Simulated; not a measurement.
# Timings for CH5GeNO: PBE, CCSD(T) and more

CH5GeNO (SMILES [NH2][GeH2][CH]=O) has 9 atoms, and is taken here as neutral and with spin multiplicity 1. A run at the CCSD(T)/def2-TZVPP level (211 basis functions) needed 95 s, on 4 threads of an Arm Neoverse V1. Every run below took under five minutes.

Neighbour distances include: Ge–N 1.84 Å, Ge–C 2.01 Å, C–O 1.20 Å, Ge–H 1.54 Å. Single points, run with an electronic-structure code. Each one ran with 4 threads of an Arm Neoverse V1.

| Method | Basis | Energy (hartree) | Correlation energy (hartree) | HOMO–LUMO gap (eV) | Dipole (D) | Wall time | Notes |
| --- | --- | --- | --- | --- | --- | --- | --- |
| PBE-D4 | def2-TZVPP (211 functions) | −2247.63749 | – | 2.82 | 2.75 | 1.9 s | also forces |
| r²SCAN-D4 | def2-TZVPP (211 functions) | −2248.04514 | – | 3.28 | 2.85 | 3.5 s | also forces |
| B3LYP-D4 | def2-TZVPP (211 functions) | −2248.20662 | – | 4.90 | 2.93 | 3.2 s | also forces |
| PBE0-D4 | def2-TZVPP (211 functions) | −2247.69377 | – | 5.36 | – | 2.2 s |  |
| ωB97X-V | def2-TZVPP (211 functions) | −2247.90002 | – | 10.07 | – | 6.0 s |  |
| B2PLYP | def2-TZVPP (211 functions) | −2247.65090 | – | – | – | 4.1 s | 12 frozen orbitals |
| MP2 | def2-QZVPP (410 functions) | −2246.73164 | −1.16805 | – | – | 16 s | 12 frozen orbitals |
| CCSD(T) | def2-TZVPP (211 functions) | −2246.43033 | −0.91690 | – | – | 95 s | 12 frozen orbitals |

On like hardware and at like settings, r²SCAN-D4/def2-TZVPP took about 1.8 times as long as PBE-D4/def2-TZVPP, and B3LYP-D4/def2-TZVPP about 1.7 times. No ratio to PBE-D4/def2-TZVPP is drawn for the other higher levels, since the runs differ in settings.

The CCSD(T)/def2-TZVPP run was launched with `dft run in.yaml --threads 4 --pin off --events-out ev --progress --plain --max-ram 10444MiB`.

Times are wall-clock times, each measured once on a host shared with other jobs, which makes it rough. The times of the program are those of a development build of December 2026. Unless noted, its times include a search for a lower state from other starts. Results belong to these settings; their convergence is not shown here.
